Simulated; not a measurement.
# Zn3S3: results and run times by method

Zn3S3 has 6 atoms, and is taken here with a charge of −1 and with spin multiplicity 2. A run at the RPA@PBE/def2-TZVPD level (291 basis functions) took 29 s, on 4 threads of an Intel Xeon Platinum 8488C (Sapphire Rapids), building on an earlier run. Every run below took under a minute.

Neighbour distances: Zn–S 2.20 to 2.28 Å. Single points, run with an electronic-structure code. Settings: unrestricted; no search from other starts. Each run used 4 threads of an Intel Xeon Platinum 8488C (Sapphire Rapids).

| Method | Basis | Energy (hartree) | Correlation energy (hartree) | Wall time | Notes |
| --- | --- | --- | --- | --- | --- |
| PBE-D4 | def2-TZVPD (291 functions) | −6531.78487 | – | 12 s | started from an earlier run; also forces |
| r²SCAN-D4 | def2-TZVPD (291 functions) | −6532.96615 | – | 19 s | started from an earlier run |
| HF | STO-3G (81 functions) | −6451.84484 | – | 32 s |  |
| B3LYP-D4 | def2-TZVPD (291 functions) | −6533.28696 | – | 28 s | started from an earlier run |
| PBE0-D4 | def2-TZVPD (291 functions) | −6531.92465 | – | 22 s | started from an earlier run |
| r²SCANh-D4 | def2-TZVPD (291 functions) | −6532.91126 | – | 35 s | started from an earlier run |
| MP2 | def2-TZVPD (291 functions) | −6528.05102 | −1.77062 | 33 s | 42 frozen orbitals; started from an earlier run |
| RPA@PBE | def2-TZVPD (291 functions) | −6528.53659 | −2.42205 | 29 s | 42 frozen orbitals; started from an earlier run |

No ratio to PBE-D4/def2-TZVPD is drawn for the higher levels, since the runs differ in settings. The highest filled level lies above zero in at least one run, where the extra charge is then held only by the finite basis. ⟨S²⟩ of the unrestricted determinant reaches 5.66, against 0.75 for a pure spin state.

The RPA@PBE/def2-TZVPD run was launched with `dft run in.yaml --threads 4 --pin off --events-out ev --progress --plain --max-ram 4787MiB`.

Times are wall-clock times, each measured once on a host shared with other jobs, which makes it rough. The times of the program are those of a development build of December 2026. The results hold for the settings shown, and need not be converged.
